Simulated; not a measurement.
Timings for C2H9AlSi: PBE, CCSD(T) and more

C2H9AlSi (SMILES C[CH2][AlH][SiH3]) has 13 atoms, and is taken here as neutral and with spin multiplicity 1. A run at the CCSD(T)/def2-TZVPP level (272 basis functions) finished in 3.0 min, on 4 threads of an Arm Neoverse N1. Every run below took under five minutes.

Neighbour distances include: Al–Si 2.46 Å, Al–C 1.96 Å, C–C 1.53 Å, Si–H 1.49 Å. Single points, run with an electronic-structure code. Hardware for each run: 4 threads of an Arm Neoverse N1.

Method     Basis                       Energy (hartree)  Correlation energy (hartree)  HOMO–LUMO gap (eV)  Dipole (D)  Wall time  Notes
PBE-D4     def2-TZVPP (272 functions)  −613.16864        –                             3.61                1.13        4.1 s      also forces
r²SCAN-D4  def2-TZVPP (272 functions)  −613.46709        –                             4.08                1.10        8.5 s      also forces
PBE0-D4    def2-TZVPP (272 functions)  −613.24104        –                             5.46                –           5.5 s
ωB97M-V    def2-TZVPP (272 functions)  −613.46882        –                             9.11                1.13        20 s       also forces
ωB97X-V    def2-TZVPP (272 functions)  −613.46771        –                             9.62                –           14 s
B2PLYP     def2-TZVPP (272 functions)  −613.25081        –                             –                   –           9.5 s      12 frozen orbitals
MP2        def2-QZVPP (524 functions)  −612.47839        −0.60302                      –                   –           39 s       12 frozen orbitals
CCSD(T)    def2-TZVPP (272 functions)  −612.50823        −0.65266                      –                   –           3.0 min    12 frozen orbitals

With matching settings and hardware, r²SCAN-D4/def2-TZVPP took about 2.1 times as long as PBE-D4/def2-TZVPP, and ωB97M-V/def2-TZVPP about 4.7 times. No ratio to PBE-D4/def2-TZVPP is drawn for the other higher levels, since the runs differ in settings.

The CCSD(T)/def2-TZVPP run was launched with:
    dft run in.yaml --threads 4 --pin off --events-out ev --progress --plain --max-ram 10444MiB

Times are wall-clock times, each measured once on a host shared with other jobs, which makes it rough. The program was a development build of December 2026, and later builds may differ in speed. Unless noted, its times include a search for a lower state from other starts. The results hold for the settings shown, and need not be converged.
